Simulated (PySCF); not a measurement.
# Timings for C6H8NS: LC-ωPBE and PBE0

C6H8NS (SMILES C=Cc1csc[n+]1C) has 16 atoms, and is taken here with a charge of +1 and with spin multiplicity 1. An NMR calculation at the PBE0/pcSseg-1 level (183 basis functions) finished in 54 s in PySCF, on 1 thread of an AMD EPYC 7571.

Neighbour distances: C–S 1.68 to 1.71 Å, C–N 1.32 to 1.44 Å, C–C 1.33 to 1.45 Å, C–H 1.07 to 1.09 Å. NMR calculations, run with PySCF 2.14.0 (with in-house routines). Settings: density fitting.
- LC-ωPBE (MINI, 52 functions): 11 s on 1 thread of an Intel Xeon Platinum 8488C (Sapphire Rapids); mean C shielding 114.1 ppm, mean H shielding 23.52 ppm, HOMO–LUMO gap 9.94 eV
- PBE0 (pcSseg-1, 183 functions): 54 s on 1 thread of an AMD EPYC 7571; mean C shielding 61.2 ppm, mean H shielding 25.31 ppm, HOMO–LUMO gap 5.09 eV

No ratio is drawn from the two times, since the runs differ in hardware and settings.

Times are wall-clock times, each measured once on a host shared with other jobs, which makes it rough. Results belong to these settings; their convergence is not shown here.
